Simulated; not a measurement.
# The cost of calculations on Ti7O16

The system is a supercell of composition Ti7O16 with a charge of −4 per cell. A run at the HSE06 level (23 atoms, 1×1×1 shifted k mesh) needed 14 s, on 8 threads of an Arm Neoverse V2, building on an earlier run. Every run below took under a minute.

Cell: 23 atoms, edges of 7.597, 7.597 and 5.545 Å, angles of 110°, 110° and 90°, 12.17 Å³ per atom. Single points with forces, run with an electronic-structure code. Settings: a 1×1×1 shifted k mesh; no spin polarisation. Hardware for each run: 8 threads of an Arm Neoverse V2.
- PBE (plane waves to 550 eV with PAW (an earlier set)): 2.3 s; gap 2.77 eV, largest force 0.013 eV/Å
- r²SCAN (plane waves to 500 eV with PAW (an earlier set)): 3.1 s; gap 3.11 eV, largest force 0.310 eV/Å
- HSE06 (plane waves to 420 eV with PAW (an earlier set); started from an earlier run; also populations and analysis of states): 14 s; gap 4.32 eV, largest force 0.786 eV/Å

No ratio to PBE is drawn for r²SCAN or HSE06, since the runs differ in settings.

The HSE06 run was launched with `dft run input.yaml --threads 8 --pin off --max-ram 19783MiB --backend cpu --events-out ev --progress --plain --runs-dir out`.

Times are wall-clock times, each measured once on a shared host, where other jobs can slow it. The times of the program are those of a development build of December 2026. Gaps lie between the cell's highest filled and lowest empty level on the k mesh. The 1×1×1 mesh is coarse, and a denser one would cost more. Results belong to these settings; their convergence is not shown here.
